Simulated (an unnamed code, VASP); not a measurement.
# What r²SCAN cost for C12N7H21

The system is a disordered cell of composition C12N7H21. A relaxation of the atoms at the r²SCAN-D3(BJ) level (40 atoms, 1×1×1 k mesh) took 6.5 min in the unnamed code, on 1 thread of an Arm Neoverse V1.

Starting cell: 40 atoms, edges of 7.656 Å, angles of 90°, 11.22 Å³ per atom. Relaxation of the atoms, computed with the unnamed code. Further output: fields on a grid. Settings: plane waves to 500 eV with PAW; a 1×1×1 k mesh; no spin polarisation. r²SCAN-D3(BJ) took 6.5 min on 1 thread of an Arm Neoverse V1. Result: gap 5.57 eV.

Another structure of this composition: 40 atoms, edges of 8.247 Å, angles of 90°, 14.03 Å³ per atom. Single point with forces and stress, computed with VASP 6.6.1. Settings: plane waves to 520 eV with PAW (C, H, N); a 1×1×1 k mesh; no spin polarisation; PBE. Result: gap 3.25 eV, pressure 0.3 GPa, largest force 6.513 eV/Å.

The forces show that the atoms are well away from equilibrium.

The r²SCAN-D3(BJ) run was launched with `dft run input.yaml --threads 1 --pin off --max-ram 3072MiB --backend cpu --events-out ev --progress --plain --runs-dir out`.

Each time is the wall time of a single run on a shared host, where other jobs can slow it. The unnamed code was a development build of December 2026, and later builds may differ in speed. Gaps lie between the cell's highest filled and lowest empty level on the k mesh. The 1×1×1 mesh is coarse, and a denser one would cost more. Results belong to these settings; their convergence is not shown here.
